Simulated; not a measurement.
# How long does B3LYP take for C24H8ClCrN16?

C24H8ClCrN16 has 50 atoms, and is taken here with a charge of +1 and with spin multiplicity 5, which need not be its ground state. A run at the B3LYP-D4/def2-SVP level (649 basis functions) needed 14 s, on one NVIDIA H100 GPU and 2 threads of an AMD EPYC 7R13 (Zen 3), building on an earlier run. Every run below took under a minute.

Neighbour distances include: Cr–Cl 2.19 Å, Cr–N 1.99 Å, C–N 1.32 to 1.38 Å, C–C 1.41 to 1.46 Å. Single points, computed with an electronic-structure code. Settings: def2-SVP (649 functions); unrestricted; no search from other starts; density fitting. Each run used one NVIDIA H100 GPU and 2 threads of an AMD EPYC 7R13 (Zen 3).

| Method | Energy (hartree) | Wall time | Notes |
| --- | --- | --- | --- |
| PBE-D4 | −3296.07766 | 13 s | started from an earlier run |
| r²SCAN-D4 | −3297.43965 | 15 s | started from an earlier run |
| HF | −3285.75823 | 14 s | started from an earlier run |
| B3LYP-D4 | −3298.54937 | 14 s | started from an earlier run |
| PBE0-D4 | −3296.10626 | 11 s |  |
| r²SCANh-D4 | −3297.30425 | 14 s | started from an earlier run |

No ratio to PBE-D4 is drawn for the higher levels, because of different settings or a start from an earlier run. ⟨S²⟩ of the unrestricted determinant reaches 9.14, against 6.00 for a pure spin state.

The B3LYP-D4 run was launched with `dft run in.yaml --threads 2 --pin off --events-out ev --progress --plain --max-ram 22528MiB --backend cuda --devices 0, --max-vram 18GiB`.

Times are wall-clock times, each measured once on a shared host, where other jobs can slow it. Other jobs may have used the GPU too. The program was a development build of December 2026, and later builds may differ in speed. Results belong to these settings; their convergence is not shown here.
